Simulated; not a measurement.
# The cost of calculations on ScSn7O16

The system is a supercell of composition ScSn7O16 with a charge of +1 per cell. A run at the HSE06 level (24 atoms, 1×1×1 shifted k mesh) finished in 14 s, on 8 threads of an Intel Xeon Platinum 8559C (Emerald Rapids), building on an earlier run. Every run below took under a minute.

Cell: 24 atoms, edges of 6.827, 6.827 and 6.476 Å, angles of 90°, 12.58 Å³ per atom. Single points with forces, computed with an electronic-structure code. Settings: a 1×1×1 shifted k mesh; no spin polarisation.

| Method | Basis | Gap (eV) | Largest force (eV/Å) | Wall time | Hardware | Notes |
| --- | --- | --- | --- | --- | --- | --- |
| PBE | PAW (an earlier set), 550 eV | 0.36 | 0.010 | 4.0 s | 1 × NVIDIA H100 + 2 threads, AMD EPYC 7R13 (Zen 3) |  |
| r²SCAN | PAW (an earlier set), 500 eV | 0.37 | 0.316 | 2.6 s | 1 × NVIDIA H100 + 2 threads, AMD EPYC 7R13 (Zen 3) |  |
| HSE06 | PAW (an earlier set), 420 eV | 0.81 | 0.390 | 14 s | 8 threads, Intel Xeon Platinum 8559C (Emerald Rapids) | started from an earlier run; also populations and analysis of states |
| HSE06 | PAW (an earlier set), 420 eV | 0.81 | 0.390 | 7.9 s | 1 × NVIDIA H100 + 2 threads, AMD EPYC 7R13 (Zen 3) | started from an earlier run; also populations and analysis of states |

No ratio to PBE is drawn for r²SCAN, HSE06 (CPU) or HSE06 (GPU), since the runs differ in hardware or settings. At one k point in this cell, the results of HSE06 (CPU) and HSE06 (GPU) may be off.

The HSE06 (CPU) run was launched with `dft run input.yaml --threads 8 --pin off --max-ram 19783MiB --backend cpu --events-out ev --progress --plain --runs-dir out`.

Each time is the wall time of a single run on a shared host, where other jobs can slow it. Other jobs may have used the GPU too. The times of the program are those of a development build of December 2026. Gaps lie between the cell's highest filled and lowest empty level on the k mesh. The 1×1×1 mesh is coarse, and a denser one would cost more. The results hold for the settings shown, and need not be converged.
